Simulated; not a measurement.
# Be2F3 at 3 levels of theory: results, times and hardware

Be2F3 has 5 atoms, and is taken here with a charge of −1 and with spin multiplicity 1. A run at the PBE0-D4/def2-TZVPD level (164 basis functions) took 1.2 s, on 4 threads of an Arm Neoverse V1, building on an earlier run. Every run below took under ten seconds.

Neighbour distances: Be–F 1.39 to 1.58 Å, Be–Be 2.21 Å. Single points, run with an electronic-structure code. Settings: def2-TZVPD (164 functions); no search from other starts; started from an earlier run. Each one ran with 4 threads of an Arm Neoverse V1.

| Method | Energy (hartree) | HOMO–LUMO gap (eV) | Wall time |
| --- | --- | --- | --- |
| PBE-D4 | −329.06635 | 1.36 | 1.1 s |
| r²SCAN-D4 | −329.26871 | 1.75 | 2.3 s |
| PBE0-D4 | −329.07098 | 2.32 | 1.2 s |

No ratio to PBE-D4 is drawn for r²SCAN-D4 or PBE0-D4, because of a start from an earlier run. The highest filled level lies above zero in at least one run, where the extra charge is then held only by the finite basis.

The PBE0-D4 run was launched with `dft run in.yaml --threads 4 --pin off --events-out ev --progress --plain --max-ram 3916MiB`.

Each time is the wall time of a single run on a shared host, where other jobs can slow it. The times of the program are those of a development build of December 2026. The results hold for the settings shown, and need not be converged.
